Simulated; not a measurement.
# Timings for CHFNSi: PBE, CCSD(T) and more

CHFNSi has 5 atoms, and is taken here as neutral and with spin multiplicity 2. A run at the CCSD(T)/def2-SVP level (65 basis functions) finished in 7.5 s, on 1 thread of an Arm Neoverse V1. Every run below took under a minute.

Neighbour distances include: Si–N 1.85 Å, Si–C 1.79 Å, C–F 1.32 Å, C–N 1.27 Å. Single points, run with an electronic-structure code. Settings: def2-SVP (65 functions); unrestricted. Hardware for each run: 1 thread of an Arm Neoverse V1.

| Method | Energy (hartree) | Correlation energy (hartree) | Wall time | Notes |
| --- | --- | --- | --- | --- |
| PBE | −482.10115 | – | 2.1 s |  |
| SVWN5 | −479.88012 | – | 1.1 s |  |
| r²SCAN | −482.32553 | – | 5.4 s |  |
| HF | −480.91345 | – | 1.3 s |  |
| B3LYP | −482.45858 | – | 2.7 s |  |
| PBE0-D4 | −482.12290 | – | 2.7 s |  |
| ωB97M-V | −482.36794 | – | 14 s |  |
| B2PLYP | −482.14974 | – | 3.6 s | 8 frozen orbitals |
| MP2 | −481.45701 | −0.54357 | 1.1 s | 8 frozen orbitals |
| RPA@PBE | −481.71704 | −0.84812 | 3.9 s | 8 frozen orbitals |
| CCSD(T) | −481.49729 | −0.58384 | 7.5 s | 8 frozen orbitals |

No ratio to PBE is drawn for the higher levels, because of different settings or searches for a lower state. MP2 gives 93 % of the correlation energy of CCSD(T).

The CCSD(T) run was launched with `dft run in.yaml --threads 1 --pin off --max-ram 3480MiB --events-out events.jsonl --progress --plain --runs-dir runs`.

Times are wall-clock times, each measured once on a host shared with other jobs, which makes it rough. The times of the program are those of a development build of December 2026. Unless noted, its times include a search for a lower state from other starts. The results hold for the settings shown, and need not be converged.
